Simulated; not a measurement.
What r²SCAN and CCSD(T) cost for C3H2F4O

C3H2F4O (SMILES C=C(F)OC(F)(F)F) has 10 atoms, and is taken here as neutral and with spin multiplicity 1. A run at the CCSD(T)/def2-SVP level (122 basis functions) needed 32 s, on 2 threads of an Arm Neoverse V2. Every run below took under a minute.

Neighbour distances: C–F 1.31 to 1.33 Å, C–O 1.36 Å, C–C 1.33 Å, C–H 1.09 Å. Single points, computed with an electronic-structure code. Each run used 2 threads of an Arm Neoverse V2.

Method   Basis                       Energy (hartree)  Correlation energy (hartree)  Wall time  Notes
MP2      def2-TZVPP (276 functions)  −589.30993        −1.68408                      8.1 s      8 frozen orbitals
CCSD(T)  def2-SVP (122 functions)    −588.25948        −1.35606                      32 s       8 frozen orbitals

No ratio is drawn from the two times, since the runs differ in settings.

Another geometry was used too. Neighbour distances: C–F 1.32 to 1.34 Å, C–O 1.33 to 1.39 Å, C–C 1.31 Å, C–H 1.07 Å. Single point, computed with an electronic-structure code. Settings: def2-SVP (122 functions); no search from other starts. r²SCAN-D4 took 2.2 s on 2 threads of an Arm Neoverse V2. Result: energy −589.38205 hartree.

The CCSD(T)/def2-SVP run was launched with:
    dft run input.yaml --threads 2 --pin off --max-ram 4350MiB --events-out events.jsonl --progress --plain --runs-dir runs

Each time is the wall time of a single run on a host shared with other jobs, which makes it rough. The times of the program are those of a development build of December 2026. Unless noted, its times include a search for a lower state from other starts. The results hold for the settings shown, and need not be converged.
